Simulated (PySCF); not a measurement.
C7H9 at 2 levels of theory: results, times and hardware

C7H9 has 16 atoms, and is taken here with a charge of +1 and with spin multiplicity 1. An NMR calculation at the PBE0/pcSseg-1 level (164 basis functions) took 48 s in PySCF, on 1 thread of an Arm Neoverse N1. Every run below took under five minutes.

Neighbour distances: C–C 1.33 to 1.48 Å, C–H 1.06 to 1.29 Å. No bond of normal length joins C7H8 and H, which come within 1.34 Å. TDDFT calculation with polarisability and fields on a grid, run with PySCF 2.14.0 (with in-house routines). Settings: def2-SVPD (212 functions); density fitting. CAM-B3LYP (5 singlets and 2 triplets) took 73 s on 1 thread of an Arm Neoverse N1. Result: lowest singlet excitation 3.98 eV, HOMO–LUMO gap 6.58 eV.

The geometry is the same as above. NMR calculation with field gradients, a triplet excitation and fields on a grid, run with PySCF 2.14.0 (with in-house routines). Settings: pcSseg-1 (164 functions); density fitting. PBE0 took 48 s on 1 thread of an Arm Neoverse N1. Result: mean C shielding 49.0 ppm, mean H shielding 24.24 ppm, HOMO–LUMO gap 4.07 eV.

Each time is the wall time of a single run on a shared host, where other jobs can slow it. The results hold for the settings shown, and need not be converged.
